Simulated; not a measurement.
# Timings for C2H7FSi3: r²SCAN, CCSD(T) and more

C2H7FSi3 (SMILES C#C[SiH2][SiH2][SiH2]F) has 13 atoms, and is taken here as neutral and with spin multiplicity 1. A run at the CCSD(T)/def2-SVP level (131 basis functions) finished in 20 s, on 2 threads of an Intel Xeon Platinum 8259CL (Cascade Lake).

Neighbour distances include: Si–Si 2.36 Å, Si–F 1.64 Å, Si–C 1.84 Å, C–C 1.22 Å. Single points, run with an electronic-structure code. Hardware for each run: 2 threads of an Intel Xeon Platinum 8259CL (Cascade Lake).

| Method | Basis | Energy (hartree) | Correlation energy (hartree) | Wall time | Notes |
| --- | --- | --- | --- | --- | --- |
| MP2 | def2-TZVPP (317 functions) | −1047.07583 | −0.91627 | 17 s | 18 frozen orbitals |
| CCSD(T) | def2-SVP (131 functions) | −1046.44879 | −0.81912 | 20 s | 18 frozen orbitals |

No cost ratio is given, since the runs differ in settings.

Another geometry was used too. Neighbour distances include: Si–Si 2.31 to 2.33 Å, Si–F 1.62 Å, Si–C 1.85 Å, C–C 1.20 Å. Single point, run with an electronic-structure code. Settings: def2-SVP (131 functions); no search from other starts. r²SCAN-D4 took 2.6 s on 2 threads of an Intel Xeon Platinum 8259CL (Cascade Lake). Result: energy −1048.13717 hartree, HOMO–LUMO gap 5.55 eV.

The CCSD(T)/def2-SVP run was launched with `dft run input.yaml --threads 2 --pin off --max-ram 5220MiB --events-out events.jsonl --progress --plain --runs-dir runs`.

Times are wall-clock times, each measured once on a host shared with other jobs, which makes it rough. The program was a development build of December 2026, and later builds may differ in speed. Unless noted, its times include a search for a lower state from other starts. The results hold for the settings shown, and need not be converged.
